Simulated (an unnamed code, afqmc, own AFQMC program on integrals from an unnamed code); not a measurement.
# The cost of calculations on ZrSi

ZrSi has 2 atoms, and is taken here as neutral and with spin multiplicity 5, which need not be its ground state. A run at the CCSDTQ/def2-SVP level (49 basis functions) needed 2.5 min in the unnamed code, on one NVIDIA H100 GPU and 2 threads of an AMD EPYC 7R13 (Zen 3).

Neighbour distances: Zr–Si 2.52 Å. Single points, run with the unnamed code. Settings: core potential.

| Method | Basis | Energy (hartree) | Correlation energy (hartree) | Wall time | Hardware | Notes |
| --- | --- | --- | --- | --- | --- | --- |
| PBE | def2-TZVPP (98 functions) | −336.24367 | – | 7.0 s | 1 × NVIDIA H100 + 2 threads, AMD EPYC 7R13 (Zen 3) | unrestricted |
| B97M-V | def2-TZVPP (98 functions) | −336.31250 | – | 30 s | 1 × NVIDIA H100 + 2 threads, AMD EPYC 7R13 (Zen 3) | unrestricted |
| r²SCAN | def2-TZVPP (98 functions) | −336.36889 | – | 20 s | 1 × NVIDIA H100 + 2 threads, AMD EPYC 7R13 (Zen 3) | unrestricted |
| HF | def2-TZVPP (98 functions) | −335.34787 | – | 21 s | 1 thread, AMD EPYC 7R13 (Zen 3) | unrestricted |
| B3LYP | def2-TZVPP (98 functions) | −336.40601 | – | 4.3 s | 1 × NVIDIA H100 + 2 threads, AMD EPYC 7R13 (Zen 3) | unrestricted |
| PBE0 | def2-TZVPP (98 functions) | −336.24001 | – | 5.5 s | 1 × NVIDIA H100 + 2 threads, AMD EPYC 7R13 (Zen 3) | unrestricted |
| ωB97M-V | def2-TZVPP (98 functions) | −336.25725 | – | 13 s | 1 × NVIDIA H100 + 2 threads, AMD EPYC 7R13 (Zen 3) | unrestricted |
| B2PLYP | def2-TZVPP (98 functions) | −336.09021 | – | 15 s | 1 × NVIDIA H100 + 2 threads, AMD EPYC 7R13 (Zen 3) | 9 frozen orbitals; unrestricted |
| RPA@PBE | def2-TZVPP (98 functions) | −335.63202 | −0.32585 | 4.2 s | 1 × NVIDIA H100 + 2 threads, AMD EPYC 7R13 (Zen 3) | 9 frozen orbitals; unrestricted |
| CCSD(T) | def2-TZVPP (98 functions) | −335.51647 | −0.18649 | 14 s | 1 × NVIDIA H100 + 2 threads, AMD EPYC 7R13 (Zen 3) | 9 frozen orbitals; restricted open-shell |
| CCSDT(Q) | def2-TZVPP (98 functions) | −335.51979 | −0.18981 | 25 s | 1 × NVIDIA H100 + 2 threads, AMD EPYC 7R13 (Zen 3) | 9 frozen orbitals; restricted open-shell |
| CCSDTQ | def2-SVP (49 functions) | −335.37606 | −0.15909 | 2.5 min | 1 × NVIDIA H100 + 2 threads, AMD EPYC 7R13 (Zen 3) | 9 frozen orbitals; restricted open-shell |

No ratio to PBE/def2-TZVPP is drawn for the higher levels, because of different settings or searches for a lower state. ⟨S²⟩ of the unrestricted determinant reaches 6.66, against 6.00 for a pure spin state. CCSDT(Q)/def2-TZVPP lies 3.32 millihartree below CCSD(T)/def2-TZVPP. The T1 diagnostic reaches 0.061, so coupled cluster is less dependable here than usual.

Another geometry was used too. Neighbour distances: Zr–Si 2.39 Å. Single point, computed with afqmc (an in-house AFQMC program). Settings: def2-TZVP (77 functions); unrestricted; 8 correlated electrons; integrals made beforehand. AFQMC/CISD (phaseless, with the CISD trial state; statistical error 0.20 millihartree) result: energy −335.50285 hartree.

The CCSDTQ/def2-SVP run was launched with `dft run in.yaml --threads 2 --pin off --events-out ev --progress --plain --max-ram 24576MiB --backend cuda --devices 0, --max-vram 18GiB`.

Times are wall-clock times, each measured once on a host shared with other jobs, which makes it rough. Other jobs may have used the GPU too. The unnamed code was a development build of December 2026, and later builds may differ in speed. Unless noted, its times include a search for a lower state from other starts. Results belong to these settings; their convergence is not shown here.
